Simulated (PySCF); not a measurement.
# C4H8O2 at 9 levels of theory: results, times and hardware

C4H8O2 has 14 atoms, and is taken here as neutral and with spin multiplicity 1. A run at the CCSD(T)/def2-SVP level (124 basis functions) finished in 96 s in PySCF, on 2 threads of an Intel Xeon 6975P-C (Granite Rapids). Every run below took under five minutes.

Neighbour distances: C–O 1.20 to 1.43 Å, C–C 1.50 to 1.51 Å, C–H 1.09 Å. Single points, run with PySCF 2.14.0. Settings: density fitting. Hardware for each run: 2 threads of an Intel Xeon 6975P-C (Granite Rapids).

| Method | Basis | Energy (hartree) | Correlation energy (hartree) | HOMO–LUMO gap (eV) | Dipole (D) | Wall time | Notes |
| --- | --- | --- | --- | --- | --- | --- | --- |
| PBE-D4 | def2-TZVPP (298 functions) | −307.46852 | – | 5.50 | 1.82 | 24 s |  |
| SVWN5 | def2-TZVPP (298 functions) | −305.29890 | – | 5.46 | 1.86 | 18 s |  |
| r²SCAN-D4 | def2-TZVPP (298 functions) | −307.66491 | – | 6.12 | 1.87 | 42 s |  |
| B3LYP-D4 | def2-TZVPP (298 functions) | −307.85451 | – | 7.78 | 1.86 | 16 s |  |
| PBE0-D4 | def2-TZVPP (298 functions) | −307.48657 | – | 8.33 | 1.86 | 15 s |  |
| ωB97M-V | def2-TZVPP (298 functions) | −307.70620 | – | 12.95 | 1.85 | 1.8 min |  |
| B2PLYP | def2-TZVPP (298 functions) | −307.58801 | – | – | – | 20 s | 6 frozen orbitals |
| MP2 | def2-TZVPP (298 functions) | −307.14197 | −1.14110 | – | – | 4.8 s | 6 frozen orbitals |
| CCSD(T) | def2-SVP (124 functions) | −306.64602 | −1.00044 | – | – | 96 s | 6 frozen orbitals |

On like hardware and at like settings, ωB97M-V/def2-TZVPP took about 4.4 times as long as PBE-D4/def2-TZVPP, B2PLYP/def2-TZVPP about 0.84 times and MP2/def2-TZVPP about 0.20 times. A ratio under one can come from fewer iterations or a quieter host. No ratio to PBE-D4/def2-TZVPP is drawn for CCSD(T)/def2-SVP, since the runs differ in settings.

The CCSD(T)/def2-SVP run was launched with `python input.py`.

Each time is the wall time of a single run on a shared host, where other jobs can slow it. The results hold for the settings shown, and need not be converged.
